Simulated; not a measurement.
# The cost of calculations on C5H12O4

C5H12O4 (SMILES COC(OC)(OC)OC) has 21 atoms, and is taken here as neutral and with spin multiplicity 1. A run at the CCSD(T)/def2-TZVPP level (447 basis functions) needed 39 s, on one NVIDIA H100 GPU and 4 threads of an AMD EPYC 7R13 (Zen 3). Every run below took under a minute.

Neighbour distances: C–O 1.38 to 1.41 Å, C–H 1.09 Å. Single points, run with an electronic-structure code. Each run used one NVIDIA H100 GPU and 4 threads of an AMD EPYC 7R13 (Zen 3).

| Method | Basis | Energy (hartree) | Correlation energy (hartree) | HOMO–LUMO gap (eV) | Wall time | Notes |
| --- | --- | --- | --- | --- | --- | --- |
| LDA | def2-TZVPP (447 functions) | −494.84431 | – | 6.98 | 4.6 s |  |
| revPBE-D4 | def2-TZVPP (447 functions) | −498.71105 | – | 7.01 | 11 s |  |
| B97M-V | def2-TZVPP (447 functions) | −498.73984 | – | 7.67 | 11 s |  |
| r²SCAN-D4 | def2-TZVPP (447 functions) | −498.56417 | – | 8.10 | 14 s | also forces |
| HSE06-D4 | def2-TZVPP (447 functions) | −498.25346 | – | 8.69 | 7.5 s |  |
| PBE0-D4 | def2-TZVPP (447 functions) | −498.27986 | – | 9.47 | 9.0 s |  |
| r²SCANh-D4 | def2-TZVPP (447 functions) | −498.53826 | – | 8.97 | 9.5 s |  |
| PBE-QIDH | def2-TZVPP (447 functions) | −498.20055 | – | – | 5.5 s | 9 frozen orbitals |
| MP2 | def2-QZVPP (873 functions) | −497.91332 | −1.93508 | – | 9.5 s | 9 frozen orbitals |
| RPA@PBE | def2-TZVPP (447 functions) | −498.72248 | −2.87391 | – | 14 s | 9 frozen orbitals |
| CCSD(T) | def2-TZVPP (447 functions) | −497.88856 | −1.93309 | – | 39 s | 9 frozen orbitals |

No ratio to LDA/def2-TZVPP is drawn for the higher levels, because of different settings or a GPU on a shared host.

The CCSD(T)/def2-TZVPP run was launched with `dft run in.yaml --threads 4 --pin off --events-out ev --progress --plain --max-ram 66560MiB --backend cuda --devices 0, --max-vram 37GiB`.

Each time is the wall time of a single run on a shared host, where other jobs can slow it. Other jobs may have used the GPU too. The times of the program are those of a development build of December 2026. Unless noted, its times include a search for a lower state from other starts. Results belong to these settings; their convergence is not shown here.
